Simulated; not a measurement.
# NiSi3 at 6 levels of theory: results, times and hardware

NiSi3 has 4 atoms, and is taken here as neutral and with spin multiplicity 1. A run at the CCSD(T)/def2-TZVPP level (190 basis functions) took 72 s, on 4 threads of an Intel Xeon Platinum 8488C (Sapphire Rapids), building on an earlier run. Every run below took under five minutes.

Neighbour distances: Ni–Si 2.08 to 2.20 Å, Si–Si 2.18 to 2.54 Å. Single points, run with an electronic-structure code. Settings: no search from other starts; started from an earlier run. Each run used 4 threads of an Intel Xeon Platinum 8488C (Sapphire Rapids).
- PBE-D4 (def2-TZVP, 156 functions; also forces): 1.1 s; energy −2376.13748 hartree, HOMO–LUMO gap 0.33 eV, dipole 2.69 D
- r²SCAN-D4 (def2-TZVP, 156 functions): 2.1 s; energy −2376.68217 hartree, HOMO–LUMO gap 0.49 eV
- PBE0-D4 (def2-TZVP, 156 functions): 1.9 s; energy −2376.15442 hartree, HOMO–LUMO gap 2.06 eV
- ωB97M-V (def2-TZVP, 156 functions): 12 s; energy −2376.60312 hartree, HOMO–LUMO gap 5.79 eV
- PBE-QIDH (def2-TZVP, 156 functions; 20 frozen orbitals): 3.9 s; energy −2375.71151 hartree
- CCSD(T) (def2-TZVPP, 190 functions; 20 frozen orbitals): 72 s; energy −2374.64099 hartree, correlation energy −1.22102 hartree

No ratio to PBE-D4/def2-TZVP is drawn for the higher levels, since the runs differ in settings. The T1 diagnostic reaches 0.091, so coupled cluster is less dependable here than usual.

The CCSD(T)/def2-TZVPP run was launched with `dft run in.yaml --threads 4 --pin off --events-out ev --progress --plain --max-ram 3916MiB`.

Times are wall-clock times, each measured once on a shared host, where other jobs can slow it. The program was a development build of December 2026, and later builds may differ in speed. The results hold for the settings shown, and need not be converged.
